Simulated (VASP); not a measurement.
# Sb3S5: results and run times by method

The system is a crystal of composition Sb3S5. A run at the r²SCAN level (16 atoms, 6×6×6 k mesh) needed 54 min in VASP, with 1 MPI rank on an Intel Xeon.

Cell: 16 atoms, space group I4/mcm, edges of 8.195 Å, angles of 126.8°, 126.8° and 78.6°, 21.35 Å³ per atom. Single points with forces and stress, run with VASP 6.6.1. Settings: a 6×6×6 k mesh; no spin polarisation.
- PBE (plane waves to 520 eV with PAW (S, Sb)): 16 min with 1 MPI rank on an AMD EPYC (Zen 5); no gap, pressure −0.3 GPa, largest force 0.017 eV/Å
- r²SCAN (plane waves to 550 eV with PAW (S, Sb)): 54 min with 1 MPI rank on an Intel Xeon; no gap, pressure −1.4 GPa, largest force 0.323 eV/Å

No ratio is drawn from the two times, since the runs differ in hardware and settings. The time of r²SCAN includes a first step with PBE, which took 11 min.

Each step of the r²SCAN run was launched with `mpirun -np 1 vasp_std > vasp.out`.

Each time is the wall time of a single run on a shared host, where other jobs can slow it. Results belong to these settings; their convergence is not shown here.
